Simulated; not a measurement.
# Zr8HO15 at 3 levels of theory: results, times and hardware

The system is a supercell of composition Zr8HO15 with a charge of +1 per cell. A run at the HSE06 level (24 atoms, 1×1×1 shifted k mesh) took 54 s, on one NVIDIA H100 GPU and 2 threads of an AMD EPYC 7R13 (Zen 3), building on an earlier run. Every run below took under a minute.

Cell: 24 atoms, edges of 7.357 Å, angles of 121°, 121° and 88.2°, 11.54 Å³ per atom. Single points with forces, run with an electronic-structure code. Settings: a 1×1×1 shifted k mesh; no spin polarisation. Each one ran with one NVIDIA H100 GPU and 2 threads of an AMD EPYC 7R13 (Zen 3).

| Method | Basis | Gap (eV) | Largest force (eV/Å) | Wall time | Notes |
| --- | --- | --- | --- | --- | --- |
| PBE | PAW, 550 eV | 4.24 | 0.013 | 27 s |  |
| r²SCAN | PAW, 500 eV | 4.72 | 0.080 | 30 s |  |
| HSE06 | PAW, 420 eV | 5.76 | 0.230 | 54 s | started from an earlier run; also populations and analysis of states |

No ratio to PBE is drawn for r²SCAN or HSE06, since the runs differ in settings. A busy host probably lengthened the runs of r²SCAN and HSE06.

Each time is the wall time of a single run on a host shared with other jobs, which makes it rough. Other jobs may have used the GPU too. The times of the program are those of a development build of December 2026. Gaps lie between the cell's highest filled and lowest empty level on the k mesh. The 1×1×1 mesh is coarse, and a denser one would cost more. Results belong to these settings; their convergence is not shown here.
